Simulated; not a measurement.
# What PBE and r²SCAN cost for MgBrCl

The system is a sheet of composition MgBrCl. A run at the r²SCAN level (3 atoms, 9×9×1 k mesh) finished in 1.8 min, on 1 thread of an Arm Neoverse V1. Every run below took under five minutes.

Cell: 3 atoms, edges of 3.783, 3.783 and 29.685 Å, angles of 90°, 90° and 120°. Single points with forces, stress, bands on a path, DOS, Bader charges, populations and fields on a grid, run with an electronic-structure code. Settings: a 9×9×1 k mesh; no spin polarisation. Hardware for each run: 1 thread of an Arm Neoverse V1.

| Method | Basis | Gap (eV) | Largest force (eV/Å) | Wall time |
| --- | --- | --- | --- | --- |
| PBE | PAW, 420 eV | 4.82 | 0.001 | 60 s |
| r²SCAN | PAW, 500 eV | 5.67 | 0.144 | 1.8 min |

No cost ratio is given, since the runs differ in settings.

The r²SCAN run was launched with `dft run input.yaml --threads 1 --pin off --max-ram 2048MiB --backend cpu --events-out ev --progress --plain --runs-dir out`.

Times are wall-clock times, each measured once on a host shared with other jobs, which makes it rough. The times of the program are those of a development build of December 2026. Gaps are read on the k mesh, which can miss the band edges. Results belong to these settings; their convergence is not shown here.
